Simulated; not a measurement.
# What HF and r²SCAN cost for Si2PH5O

Si2PH5O (SMILES [SiH2]=PO[SiH3]) has 9 atoms, and is taken here as neutral and with spin multiplicity 1. A run at the r²SCAN-D4/def2-SVP level (93 basis functions) took 5.1 s, on 1 thread of an Intel Xeon at 2.5 GHz (Skylake/Cascade Lake). Every run below took under ten seconds.

Neighbour distances: Si–P 2.11 Å, P–O 1.68 Å, Si–O 1.62 Å, Si–H 1.46 Å. Single points, computed with an electronic-structure code. Each one ran with 1 thread of an Intel Xeon at 2.5 GHz (Skylake/Cascade Lake).
- r²SCAN-D4 (def2-SVP, 93 functions; no search from other starts): 5.1 s; energy −998.08477 hartree
- HF (STO-3G, 37 functions): 1.1 s; energy −984.79302 hartree

No ratio is drawn from the two times, since the runs differ in settings.

The r²SCAN-D4/def2-SVP run was launched with `dft run input.yaml --threads 1 --pin off --max-ram 2610MiB --events-out events.jsonl --progress --plain --runs-dir runs`.

Each time is the wall time of a single run on a host shared with other jobs, which makes it rough. The program was a development build of December 2026, and later builds may differ in speed. Unless noted, its times include a search for a lower state from other starts. The results hold for the settings shown, and need not be converged.
